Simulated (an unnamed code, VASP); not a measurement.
# PdGeS3: results and run times by method

The system is a crystal of composition PdGeS3. A relaxation of cell and atoms at the r²SCAN+rVV10 level (10 atoms, 4×4×4 k mesh) finished in 50 s in the unnamed code, on 4 threads of an Intel Xeon 6975P-C (Granite Rapids).

Starting cell: 10 atoms, space group R3c, edges of 6.598 Å, angles of 55.4°, 18.12 Å³ per atom. Relaxation of cell and atoms, computed with the unnamed code. Settings: plane waves to 500 eV with PAW; a 4×4×4 k mesh; no spin polarisation. r²SCAN+rVV10 took 50 s on 4 threads of an Intel Xeon 6975P-C (Granite Rapids). Result: relaxed volume 18.32 Å³/atom, no gap.

The cell is the same as at the start above. Single point with forces and stress, computed with VASP 6.6.1. Settings: plane waves to 500 eV with PAW (Ge_d, Pd, S); a 4×4×4 k mesh; no spin polarisation; PBEsol. Result: no gap, pressure 0.0 GPa, largest force 0.009 eV/Å.

The r²SCAN+rVV10 run was launched with `dft run input.yaml --threads 4 --pin off --max-ram 4608MiB --backend cpu --events-out ev --progress --plain --runs-dir out`.

Times are wall-clock times, each measured once on a shared host, where other jobs can slow it. The unnamed code was a development build of December 2026, and later builds may differ in speed. The results hold for the settings shown, and need not be converged.
